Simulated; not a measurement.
# How long does CCSD(T) take for GaBSiH5O2Cl?

GaBSiH5O2Cl (SMILES B[O][Ga]([Cl])[O][SiH3]) has 11 atoms, and is taken here as neutral and with spin multiplicity 1. A run at the CCSD(T)/def2-TZVPP level (295 basis functions) needed 13 s, on one NVIDIA H100 GPU and 2 threads of an AMD EPYC 7R13 (Zen 3). Every run below took under a minute.

Neighbour distances include: Ga–Cl 2.10 Å, Ga–O 1.75 to 1.79 Å, Si–O 1.64 Å, B–O 1.35 Å. Single points, run with an electronic-structure code. Hardware for each run: one NVIDIA H100 GPU and 2 threads of an AMD EPYC 7R13 (Zen 3).

| Method | Basis | Energy (hartree) | Correlation energy (hartree) | HOMO–LUMO gap (eV) | Dipole (D) | Wall time | Notes |
| --- | --- | --- | --- | --- | --- | --- | --- |
| LDA | def2-TZVPP (295 functions) | −2846.06482 | – | 4.10 | – | 6.0 s |  |
| BLYP-D4 | def2-TZVPP (295 functions) | −2853.17421 | – | 4.31 | – | 3.9 s |  |
| B97M-V | def2-TZVPP (295 functions) | −2852.53450 | – | 4.86 | – | 6.5 s |  |
| r²SCAN-D4 | def2-TZVPP (295 functions) | −2852.97671 | – | 4.96 | 0.57 | 6.5 s | also forces |
| CAM-B3LYP-D4 | def2-TZVPP (295 functions) | −2853.22096 | – | 9.15 | – | 6.0 s |  |
| HSE06-D4 | def2-TZVPP (295 functions) | −2852.38590 | – | 5.96 | – | 5.5 s |  |
| PBE0-D4 | def2-TZVPP (295 functions) | −2852.40973 | – | 6.73 | – | 6.5 s |  |
| PBE-QIDH | def2-TZVPP (295 functions) | −2851.88260 | – | – | – | 5.5 s | 22 frozen orbitals |
| MP2 | def2-QZVPP (550 functions) | −2850.80033 | −1.41727 | – | – | 9.0 s | 22 frozen orbitals |
| RPA@PBE | def2-TZVPP (295 functions) | −2850.99081 | −1.77839 | – | – | 6.0 s | 22 frozen orbitals |
| CCSD(T) | def2-TZVPP (295 functions) | −2850.49354 | −1.18202 | – | – | 13 s | 22 frozen orbitals |

No ratio to LDA/def2-TZVPP is drawn for the higher levels, because of different settings or a GPU on a shared host.

The CCSD(T)/def2-TZVPP run was launched with `dft run in.yaml --threads 2 --pin off --events-out ev --progress --plain --max-ram 32768MiB --backend cuda --devices 0, --max-vram 18GiB`.

Each time is the wall time of a single run on a host shared with other jobs, which makes it rough. Other jobs may have used the GPU too. The times of the program are those of a development build of December 2026. Unless noted, its times include a search for a lower state from other starts. Results belong to these settings; their convergence is not shown here.
